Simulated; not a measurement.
The cost of calculations on C8H24Si9

C8H24Si9 has 41 atoms, and is taken here as neutral and with spin multiplicity 3, which need not be its ground state. A run at the PBE0-D4/def2-TZVP level (725 basis functions) took 17 s, on one NVIDIA H100 GPU and 2 threads of an AMD EPYC 7R13 (Zen 3). Every run below took under a minute.

Neighbour distances: Si–C 1.90 to 1.91 Å, Si–H 1.51 Å, C–H 1.11 to 1.12 Å. Single points, run with an electronic-structure code. Settings: def2-TZVP (725 functions); unrestricted; no search from other starts; density fitting. Each one ran with one NVIDIA H100 GPU and 2 threads of an AMD EPYC 7R13 (Zen 3).

Method   Energy (hartree)  Wall time  Notes
PBE-D4   −2923.24821       14 s       started from an earlier run
PBE0-D4  −2923.54237       17 s

No ratio is drawn from the two times, since the runs differ in settings.

The PBE0-D4 run was launched with:
    dft run in.yaml --threads 2 --pin off --events-out ev --progress --plain --max-ram 22528MiB --backend cuda --devices 0, --max-vram 18GiB

Each time is the wall time of a single run on a shared host, where other jobs can slow it. Other jobs may have used the GPU too. The program was a development build of December 2026, and later builds may differ in speed. The results hold for the settings shown, and need not be converged.
